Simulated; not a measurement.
CH7BGeOSi at 3 levels of theory: results, times and hardware

CH7BGeOSi (SMILES [BH2][GeH]([SiH3])[CH]=O) has 12 atoms, and is taken here as neutral and with spin multiplicity 1. A run at the CCSD(T)/def2-SVP level (127 basis functions) took 20 s, on 2 threads of an Intel Xeon Platinum 8375C (Ice Lake). Every run below took under a minute.

Neighbour distances include: Ge–Si 2.41 Å, Ge–C 2.04 Å, B–Ge 2.03 Å, C–O 1.21 Å. Single points, computed with an electronic-structure code. Each run used 2 threads of an Intel Xeon Platinum 8375C (Ice Lake).

Method   Basis                       Energy (hartree)  Correlation energy (hartree)  Wall time  Notes
MP2      def2-TZVPP (281 functions)  −2506.66707       −0.87205                      17 s       17 frozen orbitals
CCSD(T)  def2-SVP (127 functions)    −2506.06601       −0.80305                      20 s       17 frozen orbitals

No cost ratio is given, since the runs differ in settings.

Another geometry was used too. Neighbour distances include: Ge–Si 2.36 Å, Ge–C 2.00 Å, B–Ge 1.99 Å, C–O 1.20 Å. Single point, run with an electronic-structure code. Settings: def2-SVP (127 functions); no search from other starts. r²SCAN-D4 took 2.3 s on 2 threads of an Intel Xeon Platinum 8375C (Ice Lake). Result: energy −2508.24392 hartree, HOMO–LUMO gap 2.54 eV.

The CCSD(T)/def2-SVP run was launched with:
    dft run input.yaml --threads 2 --pin off --max-ram 5220MiB --events-out events.jsonl --progress --plain --runs-dir runs

Each time is the wall time of a single run on a shared host, where other jobs can slow it. The program was a development build of December 2026, and later builds may differ in speed. Unless noted, its times include a search for a lower state from other starts. Results belong to these settings; their convergence is not shown here.
